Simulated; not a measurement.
# What PBE and PBE0 cost for Ga3As4

Ga3As4 has 7 atoms, and is taken here as neutral and with spin multiplicity 2. A run at the PBE0-D4/def2-SVP level (224 basis functions) needed 63 s, on 4 threads of an Intel Xeon at 2.5 GHz, building on an earlier run.

Neighbour distances: As–As 2.47 to 2.59 Å, Ga–As 2.55 to 2.99 Å. Single points, computed with an electronic-structure code. Settings: def2-SVP (224 functions); unrestricted; no search from other starts; started from an earlier run. Each one ran with 4 threads of an Intel Xeon at 2.5 GHz.
- PBE-D4 (also forces): 17 s; energy −14714.23768 hartree, dipole 1.45 D
- r²SCAN-D4: 44 s; energy −14716.37211 hartree
- PBE0-D4: 63 s; energy −14714.58188 hartree

No ratio to PBE-D4 is drawn for r²SCAN-D4 or PBE0-D4, since the runs differ in settings.

The PBE0-D4 run was launched with `dft run in.yaml --threads 4 --pin off --events-out ev --progress --plain --max-ram 6963MiB`.

Each time is the wall time of a single run on a host shared with other jobs, which makes it rough. The times of the program are those of a development build of December 2026. Results belong to these settings; their convergence is not shown here.
